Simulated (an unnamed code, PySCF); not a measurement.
# Timings for C2H6InNO: PBE, CCSD(T) and more

C2H6InNO (SMILES [CH3][In]([NH2])[CH]=O) has 11 atoms, and is taken here as neutral and with spin multiplicity 1. A run at the CCSD(T)/def2-TZVPP level (258 basis functions) finished in 5.3 min in the unnamed code, on 4 threads of an Arm Neoverse V1.

Neighbour distances include: In–N 2.02 Å, In–C 2.14 to 2.23 Å, C–O 1.20 Å, N–H 1.01 Å. Single points, run with the unnamed code. Settings: core potential. Hardware for each run: 4 threads of an Arm Neoverse V1.

| Method | Basis | Energy (hartree) | Correlation energy (hartree) | HOMO–LUMO gap (eV) | Dipole (D) | Wall time | Notes |
| --- | --- | --- | --- | --- | --- | --- | --- |
| LDA | def2-TZVPP (258 functions) | −397.94201 | – | 2.13 | – | 1.5 s |  |
| revPBE-D4 | def2-TZVPP (258 functions) | −400.00506 | – | 2.29 | – | 2.3 s |  |
| B97M-V | def2-TZVPP (258 functions) | −399.96096 | – | 2.71 | – | 12 s |  |
| r²SCAN-D4 | def2-TZVPP (258 functions) | −399.94923 | – | 2.62 | 2.30 | 5.5 s | also forces |
| HSE06-D4 | def2-TZVPP (258 functions) | −399.74312 | – | 3.71 | – | 3.8 s |  |
| PBE0-D4 | def2-TZVPP (258 functions) | −399.75566 | – | 4.48 | – | 3.4 s |  |
| r²SCAN0-D4 | def2-TZVPP (258 functions) | −399.88293 | – | 4.73 | – | 5.5 s |  |
| PBE-QIDH | def2-TZVPP (258 functions) | −399.51310 | – | – | – | 7.0 s | 8 frozen orbitals |
| MP2 | def2-QZVPP (490 functions) | −399.13215 | −1.31569 | – | – | 26 s | 8 frozen orbitals |
| RPA@PBE | def2-TZVPP (258 functions) | −399.39522 | −1.66011 | – | – | 8.5 s | 8 frozen orbitals |
| CCSD(T) | def2-TZVPP (258 functions) | −398.94037 | −1.13544 | – | – | 5.3 min | 8 frozen orbitals |

With matching settings and hardware, PBE-QIDH/def2-TZVPP took about 4.7 times as long as LDA/def2-TZVPP, RPA@PBE/def2-TZVPP about 5.7 times and CCSD(T)/def2-TZVPP about 210 times. No ratio to LDA/def2-TZVPP is drawn for r²SCAN-D4/def2-TZVPP or MP2/def2-QZVPP, since the runs differ in settings.

Another geometry was used too. Neighbour distances include: In–N 2.06 Å, In–C 2.25 to 2.31 Å, C–O 1.20 Å, N–H 1.01 Å. Single points with forces, run with PySCF 2.14.0. Settings: def2-SVP (112 functions); core potential. Hardware for each run: 1 thread of an Intel Xeon at 2.7 GHz.

| Method | Energy (hartree) | HOMO–LUMO gap (eV) | Dipole (D) |
| --- | --- | --- | --- |
| PBE | −399.48011 | 2.20 | 2.37 |
| HF | −397.53823 | 10.22 | 3.17 |
| PBE0 | −399.48622 | 4.35 | 2.59 |

On like hardware and at like settings, PBE0 took about as long as PBE.

The CCSD(T)/def2-TZVPP run was launched with `dft run in.yaml --threads 4 --pin off --events-out ev --progress --plain --max-ram 10444MiB`.

Times are wall-clock times, each measured once on a host shared with other jobs, which makes it rough. The times of the unnamed code are those of a development build of December 2026. Unless noted, its times include a search for a lower state from other starts. Results belong to these settings; their convergence is not shown here.
